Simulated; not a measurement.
# How long does CCSD(T) take for TaN3H5F?

TaN3H5F (SMILES [NH]=[Ta]([NH2])([NH2])[F]) has 10 atoms, and is taken here as neutral and with spin multiplicity 3, which need not be its ground state. A run at the CCSD(T)/def2-SVP level (113 basis functions) took 2.6 min, on 2 threads of an Arm Neoverse V1. Every run below took under five minutes.

Neighbour distances: Ta–F 1.91 Å, Ta–N 1.97 to 1.99 Å, N–H 1.02 Å. Single points, computed with an electronic-structure code. Settings: unrestricted; core potential. Each one ran with 2 threads of an Arm Neoverse V1.

| Method | Basis | Energy (hartree) | Correlation energy (hartree) | Wall time | Notes |
| --- | --- | --- | --- | --- | --- |
| MP2 | def2-TZVPP (250 functions) | −323.55339 | −1.23830 | 37 s | 4 frozen orbitals |
| CCSD(T) | def2-SVP (113 functions) | −322.95491 | −0.99278 | 2.6 min | 4 frozen orbitals |

No cost ratio is given, since the runs differ in settings.

Another geometry was used too. Neighbour distances: Ta–F 1.91 Å, Ta–N 1.77 to 1.98 Å, N–H 1.01 to 1.02 Å. Single point, run with an electronic-structure code. Settings: def2-TZVPD (239 functions); unrestricted; core potential. PBE0 took 49 s on 2 threads of an Arm Neoverse V1. Result: energy −323.95410 hartree.

The CCSD(T)/def2-SVP run was launched with `dft run input.yaml --threads 2 --pin off --max-ram 5220MiB --events-out events.jsonl --progress --plain --runs-dir runs`.

Times are wall-clock times, each measured once on a shared host, where other jobs can slow it. The program was a development build of December 2026, and later builds may differ in speed. Unless noted, its times include a search for a lower state from other starts. Results belong to these settings; their convergence is not shown here.
